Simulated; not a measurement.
What PBE0 and HSE06 cost for C2H4BF3O

C2H4BF3O has 11 atoms, and is taken here with a charge of +1 and with spin multiplicity 2. A run at the HSE06-D3(BJ)-ATM/6-31G* level (106 basis functions) needed 9.5 s, on 4 threads of an Arm Neoverse V2.

Neighbour distances include: C–F 1.33 to 1.34 Å, C–O 1.40 Å, B–O 1.35 Å, C–C 1.51 Å. Single point with forces, computed with an electronic-structure code. Settings: 6-31G (71 functions); unrestricted; density fitting. PBE0 took 2.3 s on 4 threads of an Arm Neoverse V2. Result: energy −477.19123 hartree.

Another geometry was used too. Neighbour distances include: C–F 1.40 to 1.41 Å, C–O 1.47 Å, B–O 1.41 Å, C–C 1.59 Å. The geometry need not be a minimum. Single point, run with an electronic-structure code. Settings: 6-31G* (106 functions); unrestricted. HSE06-D3(BJ)-ATM took 9.5 s on 4 threads of an Arm Neoverse V2. Result: energy −477.29362 hartree.

The HSE06-D3(BJ)-ATM/6-31G* run was launched with:
    dft run in.yaml --threads 4 --pin off --events-out ev --progress --plain --max-ram 11315MiB

Each time is the wall time of a single run on a shared host, where other jobs can slow it. The program was a development build of December 2026, and later builds may differ in speed. Unless noted, its times include a search for a lower state from other starts. The results hold for the settings shown, and need not be converged.
